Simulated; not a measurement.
# The cost of calculations on Si2NH7

Si2NH7 has 10 atoms, and is taken here as neutral and with spin multiplicity 1. A run at the B3LYP-D4/def2-TZVPP level (213 basis functions) finished in 3.5 s, on 2 threads of an Arm Neoverse V1.

Neighbour distances: Si–N 1.72 to 1.73 Å, Si–H 1.49 to 1.50 Å, N–H 1.01 Å, H–H 0.75 Å. No bond of normal length joins Si2NH5 and H2, which come within 3.22 Å. Single points, run with an electronic-structure code. Settings: def2-TZVPP (213 functions). Each run used 2 threads of an Arm Neoverse V1.
- PBE-D4: 2.7 s; energy −637.53148 hartree
- r²SCAN-D4: 5.5 s; energy −637.81133 hartree
- B3LYP-D4: 3.5 s; energy −637.96191 hartree
- PBE0-D4: 3.7 s; energy −637.57900 hartree, HOMO–LUMO gap 2.17 eV
- ωB97M-V: 11 s; energy −637.79247 hartree

On like hardware and at like settings, r²SCAN-D4 took about 2.0 times as long as PBE-D4, and ωB97M-V about 4.1 times.

The B3LYP-D4 run was launched with `dft run in.yaml --threads 2 --pin off --events-out ev --progress --plain --max-ram 4352MiB`.

Each time is the wall time of a single run on a shared host, where other jobs can slow it. The program was a development build of December 2026, and later builds may differ in speed. Unless noted, its times include a search for a lower state from other starts. Results belong to these settings; their convergence is not shown here.
